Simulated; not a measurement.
# The cost of calculations on Ge20H30

Ge20H30 has 50 atoms, and is taken here with a charge of +1 and with spin multiplicity 2. A run at the PBE0-D4/def2-TZVP level (1140 basis functions) took 62 s, on one NVIDIA H100 GPU and 11 threads of an AMD EPYC 7R13 (Zen 3). Every run below took under five minutes.

Neighbour distances: Ge–Ge 2.45 to 2.46 Å, Ge–H 1.55 to 1.56 Å. Single points, run with an electronic-structure code. Settings: def2-TZVP (1140 functions); unrestricted; no search from other starts; density fitting. Hardware for each run: one NVIDIA H100 GPU and 11 threads of an AMD EPYC 7R13 (Zen 3).

| Method | Energy (hartree) | Wall time | Notes |
| --- | --- | --- | --- |
| PBE-D4 | −41552.02524 | 19 s | started from an earlier run |
| BHLYP-D4 | −41557.95429 | 75 s | started from an earlier run |
| PBE0-D4 | −41553.12296 | 62 s |  |

No ratio to PBE-D4 is drawn for BHLYP-D4 or PBE0-D4, because of different settings or a start from an earlier run.

The PBE0-D4 run was launched with `dft run in.yaml --threads 11 --pin off --events-out ev --progress --plain --max-ram 166912MiB --backend cuda --devices 0, --max-vram 75GiB`.

Times are wall-clock times, each measured once on a host shared with other jobs, which makes it rough. The program was a development build of December 2026, and later builds may differ in speed. The results hold for the settings shown, and need not be converged.
